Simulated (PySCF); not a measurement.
# What PBE and ωB97X cost for C6H10O2

C6H10O2 (SMILES CCCC=CC(=O)O) has 18 atoms, and is taken here as neutral and with spin multiplicity 1. A run at the ωB97X-D3(BJ)/ma-def2-SVP level (194 basis functions) needed 14 s in PySCF, on 1 thread of an Arm Neoverse V1. Every run below took under five minutes.

Neighbour distances: C–O 1.21 to 1.34 Å, C–C 1.34 to 1.53 Å, O–H 0.97 Å, C–H 1.09 to 1.10 Å. Single points, computed with PySCF 2.14.0 (with in-house routines). Settings: density fitting. Each run used 1 thread of an Arm Neoverse V1.

| Method | Basis | Energy (hartree) | HOMO–LUMO gap (eV) | Dipole (D) | Wall time | Notes |
| --- | --- | --- | --- | --- | --- | --- |
| PBE-D3(BJ) | def2-SVPD (246 functions) | −384.41387 | 4.35 | 2.72 | 15 s | continuum solvent, N,N-dimethylformamide |
| M06-L | aug-cc-pVDZ (274 functions) | −385.11244 | 4.60 | 2.06 | 79 s |  |
| ωB97X-D3(BJ) | ma-def2-SVP (194 functions) | −385.00993 | 10.97 | 2.54 | 14 s | continuum solvent, dichloromethane |

No ratio to PBE-D3(BJ)/def2-SVPD is drawn for M06-L/aug-cc-pVDZ or ωB97X-D3(BJ)/ma-def2-SVP, since the runs differ in settings.

Each time is the wall time of a single run on a host shared with other jobs, which makes it rough. Results belong to these settings; their convergence is not shown here.
